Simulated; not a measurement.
Timings for C6H8NP: r²SCAN, CCSD(T) and more

C6H8NP (SMILES Cc1nccpc1C) has 16 atoms, and is taken here as neutral and with spin multiplicity 1. A run at the CCSD(T)/def2-SVP level (156 basis functions) finished in 40 s, on 4 threads of an Arm Neoverse V2. Every run below took under a minute.

Neighbour distances: C–P 1.74 to 1.75 Å, C–N 1.33 to 1.34 Å, C–C 1.39 to 1.51 Å, C–H 1.09 to 1.10 Å. Single points, computed with an electronic-structure code. Hardware for each run: 4 threads of an Arm Neoverse V2.

Method   Basis                       Energy (hartree)  Correlation energy (hartree)  Wall time  Notes
MP2      def2-TZVPP (371 functions)  −628.47271        −1.32617                      13 s       12 frozen orbitals
CCSD(T)  def2-SVP (156 functions)    −627.90586        −1.19133                      40 s       12 frozen orbitals

No ratio is drawn from the two times, since the runs differ in settings.

Another geometry was used too. Neighbour distances: C–P 1.73 to 1.75 Å, C–N 1.32 to 1.33 Å, C–C 1.38 to 1.50 Å, C–H 1.08 to 1.09 Å. Single point, run with an electronic-structure code. Settings: def2-SVP (156 functions); no search from other starts. r²SCAN-D4 took 2.1 s on 4 threads of an Arm Neoverse V2. Result: energy −629.03825 hartree.

The CCSD(T)/def2-SVP run was launched with:
    dft run input.yaml --threads 4 --pin off --max-ram 7830MiB --events-out events.jsonl --progress --plain --runs-dir runs

Times are wall-clock times, each measured once on a shared host, where other jobs can slow it. The times of the program are those of a development build of December 2026. Unless noted, its times include a search for a lower state from other starts. The results hold for the settings shown, and need not be converged.
